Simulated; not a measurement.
# CH7NSiSn: results and run times by method

CH7NSiSn has 11 atoms, and is taken here as neutral and with spin multiplicity 1. A run at the CCSD(T)/def2-TZVPP level (252 basis functions) took 5.5 min, on 4 threads of an Arm Neoverse N1. Every run below took under ten minutes.

Neighbour distances include: Sn–Si 2.84 Å, Sn–N 2.04 Å, Sn–C 2.16 Å, Si–N 1.72 Å. Single points, run with an electronic-structure code. Settings: core potential. Each one ran with 4 threads of an Arm Neoverse N1.

| Method | Basis | Energy (hartree) | Correlation energy (hartree) | HOMO–LUMO gap (eV) | Dipole (D) | Wall time | Notes |
| --- | --- | --- | --- | --- | --- | --- | --- |
| PBE-D4 | def2-TZVPP (252 functions) | −600.63958 | – | 4.12 | 1.16 | 4.9 s | also forces |
| r²SCAN-D4 | def2-TZVPP (252 functions) | −600.91656 | – | 4.70 | 1.20 | 9.5 s | also forces |
| PBE0-D4 | def2-TZVPP (252 functions) | −600.69205 | – | 6.17 | – | 6.0 s |  |
| ωB97M-V | def2-TZVPP (252 functions) | −600.79591 | – | 9.91 | 1.28 | 23 s | also forces |
| ωB97X-V | def2-TZVPP (252 functions) | −600.82674 | – | 10.34 | – | 16 s |  |
| B2PLYP | def2-TZVPP (252 functions) | −600.50113 | – | – | – | 11 s | 11 frozen orbitals |
| MP2 | def2-QZVPP (476 functions) | −599.83537 | −1.08826 | – | – | 42 s | 11 frozen orbitals |
| CCSD(T) | def2-TZVPP (252 functions) | −599.63526 | −0.90421 | – | – | 5.5 min | 11 frozen orbitals |

On like hardware and at like settings, r²SCAN-D4/def2-TZVPP took about 2.0 times as long as PBE-D4/def2-TZVPP, and ωB97M-V/def2-TZVPP about 4.6 times. No ratio to PBE-D4/def2-TZVPP is drawn for the other higher levels, since the runs differ in settings.

The CCSD(T)/def2-TZVPP run was launched with `dft run in.yaml --threads 4 --pin off --events-out ev --progress --plain --max-ram 10444MiB`.

Times are wall-clock times, each measured once on a shared host, where other jobs can slow it. The times of the program are those of a development build of December 2026. Unless noted, its times include a search for a lower state from other starts. The results hold for the settings shown, and need not be converged.
